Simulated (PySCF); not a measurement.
# SiH2S at 2 levels of theory: results, times and hardware

The system is SiH2S in a periodic box. A run at the G₀W₀@PBE0 level (4 atoms, 1×1×1 k mesh) finished in 9.5 s in PySCF, on 2 threads of an Intel Xeon at 2.7 GHz, building on an earlier run.

Cell: 4 atoms, edges of 11.000, 12.000 and 11.000 Å, angles of 90°. Single points, run with PySCF 2.14.0. Settings: Gaussian basis 6-31g* (all-electron); a 1×1×1 k mesh; no spin polarisation; integrals read from an earlier run. Hardware for each run: 2 threads of an Intel Xeon at 2.7 GHz.

| Method | Gap (eV) | Correlation energy (eV/atom) | Wall time | Notes |
| --- | --- | --- | --- | --- |
| RPA@PBE | – | −2.396 | 12 s | 10 frozen bands; time includes a second solve with a finite-size correction |
| G₀W₀@PBE0 | 8.36 | – | 9.5 s | 10 frozen bands |

No ratio is drawn from the two times, because of a start from an earlier run. The 8.36 eV of G₀W₀@PBE0 is a quasiparticle gap; its starting point has 4.39 eV.

The G₀W₀@PBE0 run was launched with `OMP_NUM_THREADS=2 python -u run.py > log`.

Times are wall-clock times, each measured once on a shared host, where other jobs can slow it. Gaps lie between the cell's highest filled and lowest empty level on the k mesh. Results belong to these settings; their convergence is not shown here.
